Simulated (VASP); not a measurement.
# What PBE and r²SCAN cost for LiCeBr2Cl6

The system is a crystal of composition LiCeBr2Cl6. A run at the r²SCAN level (10 atoms, 3×3×3 k mesh) needed 21 min in VASP, with 1 MPI rank on an AMD EPYC 7R13 (Zen 3).

Cell: 10 atoms, space group Fm-3m, edges of 7.254 Å, angles of 60°, 26.99 Å³ per atom. Single points with forces and stress, computed with VASP 6.6.1. Settings: no spin polarisation.

| Method | Basis | k mesh | Gap (eV) | Pressure (GPa) | Largest force (eV/Å) | Wall time | Hardware | Notes |
| --- | --- | --- | --- | --- | --- | --- | --- | --- |
| PBE | PAW (Br, Ce, Cl, Li_sv), 520 eV | 3×3×3 | none | – | 0.606 | 6.8 min | 1 MPI rank, AMD EPYC 7R13 (Zen 3) |  |
| r²SCAN | PAW (Br, Ce, Cl, Li_sv), 520 eV | 3×3×3 | none | – | 0.619 | 21 min | 1 MPI rank, AMD EPYC 7R13 (Zen 3) |  |
| r²SCAN | PAW (Br, Ce, Cl, Li_sv), 830 eV | 4×4×4 | none | 1.0 | 0.632 | 34 min | 1 MPI rank, AMD EPYC (Zen 5) | also fields on a grid |

At the same numerical settings on the same kind of machine, r²SCAN (3×3×3 mesh) took about 3.1 times as long as PBE. No ratio to PBE is drawn for r²SCAN (4×4×4 mesh), since the runs differ in hardware and settings. The forces show that the atoms are well away from equilibrium. The times of r²SCAN (3×3×3 mesh) and r²SCAN (4×4×4 mesh) include a first step with PBE, which took 5.1 min and 16 min.

Each step of the r²SCAN (3×3×3 mesh) run was launched with `mpirun -np 1 vasp_std > vasp.out`.

Each time is the wall time of a single run on a shared host, where other jobs can slow it. Results belong to these settings; their convergence is not shown here.
